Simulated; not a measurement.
# How long does CCSD(T) take for InAlNH3Cl?

InAlNH3Cl has 7 atoms, and is taken here with a charge of −1 and with spin multiplicity 1. A run at the CCSD(T)/def2-SVPD level (127 basis functions) took 7.2 s, on 2 threads of an Intel Xeon 6975P-C (Granite Rapids). Every run below took under ten seconds.

Neighbour distances include: In–Cl 2.94 Å, In–N 2.10 Å, Al–Cl 2.34 Å, Al–N 1.83 Å. Single points, computed with an electronic-structure code. Settings: core potential. Each run used 2 threads of an Intel Xeon 6975P-C (Granite Rapids).
- PBE0 (def2-TZVPD, 209 functions; also forces): 4.5 s; energy −949.21697 hartree, HOMO–LUMO gap 4.50 eV
- MP2 (def2-TZVPPD, 243 functions; 15 frozen orbitals): 5.1 s; energy −947.82496 hartree, correlation energy −0.79224 hartree
- CCSD(T) (def2-SVPD, 127 functions; 15 frozen orbitals): 7.2 s; energy −947.29338 hartree, correlation energy −0.55928 hartree

No ratio to PBE0/def2-TZVPD is drawn for MP2/def2-TZVPPD or CCSD(T)/def2-SVPD, since the runs differ in settings.

The CCSD(T)/def2-SVPD run was launched with `dft run input.yaml --threads 2 --pin off --max-ram 4350MiB --events-out events.jsonl --progress --plain --runs-dir runs`.

Each time is the wall time of a single run on a host shared with other jobs, which makes it rough. The program was a development build of December 2026, and later builds may differ in speed. Unless noted, its times include a search for a lower state from other starts. The results hold for the settings shown, and need not be converged.
